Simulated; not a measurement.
# C2H8OSn: results and run times by method

C2H8OSn (SMILES CC[O][SnH3]) has 12 atoms, and is taken here as neutral and with spin multiplicity 1. A run at the CCSD(T)/def2-TZVPP level (255 basis functions) took 4.6 min, on 4 threads of an Arm Neoverse V1. Every run below took under five minutes.

Neighbour distances include: Sn–O 1.97 Å, C–O 1.41 Å, C–C 1.51 Å, Sn–H 1.70 to 1.71 Å. Single points, computed with an electronic-structure code. Settings: core potential. Hardware for each run: 4 threads of an Arm Neoverse V1.

| Method | Basis | Energy (hartree) | Correlation energy (hartree) | HOMO–LUMO gap (eV) | Dipole (D) | Wall time | Notes |
| --- | --- | --- | --- | --- | --- | --- | --- |
| BLYP-D4 | def2-TZVPP (255 functions) | −370.48677 | – | 4.78 | – | 2.5 s |  |
| revPBE-D4 | def2-TZVPP (255 functions) | −370.60952 | – | 4.84 | – | 2.5 s |  |
| B97M-V | def2-TZVPP (255 functions) | −370.57909 | – | 5.39 | – | 12 s |  |
| r²SCAN-D4 | def2-TZVPP (255 functions) | −370.58486 | – | 5.47 | 1.22 | 6.0 s | also forces |
| HSE06-D4 | def2-TZVPP (255 functions) | −370.40904 | – | 6.33 | – | 4.3 s |  |
| PBE0-D4 | def2-TZVPP (255 functions) | −370.42021 | – | 7.09 | – | 4.1 s |  |
| r²SCANh-D4 | def2-TZVPP (255 functions) | −370.56591 | – | 6.31 | – | 6.5 s |  |
| B2PLYP | def2-TZVPP (255 functions) | −370.25229 | – | – | – | 7.0 s | 7 frozen orbitals |
| MP2 | def2-QZVPP (493 functions) | −369.84371 | −1.18287 | – | – | 33 s | 7 frozen orbitals |
| RPA@PBE | def2-TZVPP (255 functions) | −370.07132 | −1.47889 | – | – | 7.0 s | 7 frozen orbitals |
| CCSD(T) | def2-TZVPP (255 functions) | −369.64612 | −0.99527 | – | – | 4.6 min | 7 frozen orbitals |

On like hardware and at like settings, B2PLYP/def2-TZVPP took about 2.8 times as long as BLYP-D4/def2-TZVPP, RPA@PBE/def2-TZVPP about 2.8 times and CCSD(T)/def2-TZVPP about 110 times. No ratio to BLYP-D4/def2-TZVPP is drawn for r²SCAN-D4/def2-TZVPP or MP2/def2-QZVPP, since the runs differ in settings.

The CCSD(T)/def2-TZVPP run was launched with `dft run in.yaml --threads 4 --pin off --events-out ev --progress --plain --max-ram 10444MiB`.

Each time is the wall time of a single run on a shared host, where other jobs can slow it. The times of the program are those of a development build of December 2026. Unless noted, its times include a search for a lower state from other starts. The results hold for the settings shown, and need not be converged.
